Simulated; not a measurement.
# TaSCl3: results and run times by method

TaSCl3 has 5 atoms, and is taken here with a charge of +1 and with spin multiplicity 2. A run at the PBE0-D4/def2-TZVP level (188 basis functions) finished in 26 s, on 4 threads of an Arm Neoverse V1, building on an earlier run. Every run below took under a minute.

Neighbour distances: Ta–Cl 2.29 Å, Ta–S 2.15 Å. Single points, computed with an electronic-structure code. Settings: def2-TZVP (188 functions); unrestricted; no search from other starts; core potential; started from an earlier run. Hardware for each run: 4 threads of an Arm Neoverse V1.

| Method | Energy (hartree) | Wall time |
| --- | --- | --- |
| PBE-D4 | −1835.09730 | 13 s |
| r²SCAN-D4 | −1835.69940 | 35 s |
| PBE0-D4 | −1835.17497 | 26 s |

No ratio to PBE-D4 is drawn for r²SCAN-D4 or PBE0-D4, because of a start from an earlier run.

The PBE0-D4 run was launched with `dft run in.yaml --threads 4 --pin off --events-out ev --progress --plain --max-ram 3916MiB`.

Times are wall-clock times, each measured once on a shared host, where other jobs can slow it. The program was a development build of December 2026, and later builds may differ in speed. Results belong to these settings; their convergence is not shown here.
